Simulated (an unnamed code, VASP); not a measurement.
# MgZn3S4 at 5 levels of theory: results, times and hardware

The system is a crystal of composition MgZn3S4. A run at the HSE06 level (8 atoms, 4×4×4 k mesh) finished in 72 s in the unnamed code, on 4 threads of an Arm Neoverse V2.

Cell: 8 atoms, space group P-43m, edges of 5.457 Å, angles of 90°, 20.31 Å³ per atom. Single points with forces, stress and bands on a path, computed with the unnamed code. Settings: no spin polarisation. Each run used 4 threads of an Arm Neoverse V2.
- PBE (plane waves to 420 eV with PAW; 6×6×6 mesh; also fields on a grid): 8.6 s; gap 2.38 eV, pressure 1.9 GPa, largest force 0.044 eV/Å
- r²SCAN (plane waves to 500 eV with PAW; 6×6×6 mesh; also fields on a grid): 8.5 s; gap 2.94 eV, pressure 0.0 GPa, largest force 0.003 eV/Å
- HSE06 (plane waves to 420 eV with PAW; 4×4×4 mesh): 72 s; gap 3.57 eV, pressure 1.1 GPa, largest force 0.091 eV/Å
- PBE0 (plane waves to 420 eV with PAW; 4×4×4 mesh): 71 s; gap 4.24 eV, pressure 0.9 GPa, largest force 0.081 eV/Å

No ratio to PBE is drawn for r²SCAN, HSE06 or PBE0, since the runs differ in settings.

Starting cell: 8 atoms, space group P-43m, edges of 5.430 Å, angles of 90°, 20.01 Å³ per atom. Relaxation of cell and atoms, run with VASP 6.6.1. Settings: plane waves to 660 eV with PAW (Mg, S, Zn); a 4×4×4 k mesh; no spin polarisation; r²SCAN+rVV10 with 1 MPI rank on an Intel Xeon. Result: relaxed volume 20.10 Å³/atom, gap 2.95 eV.

r²SCAN+rVV10 includes a first relaxation with PBE.

The HSE06 run was launched with `dft run input.yaml --threads 4 --pin off --max-ram 5529MiB --backend cpu --events-out ev --progress --plain --runs-dir out`.

Each time is the wall time of a single run on a host shared with other jobs, which makes it rough. The unnamed code was a development build of December 2026, and later builds may differ in speed. Gaps are read on the k mesh, which can miss the band edges. Results belong to these settings; their convergence is not shown here.
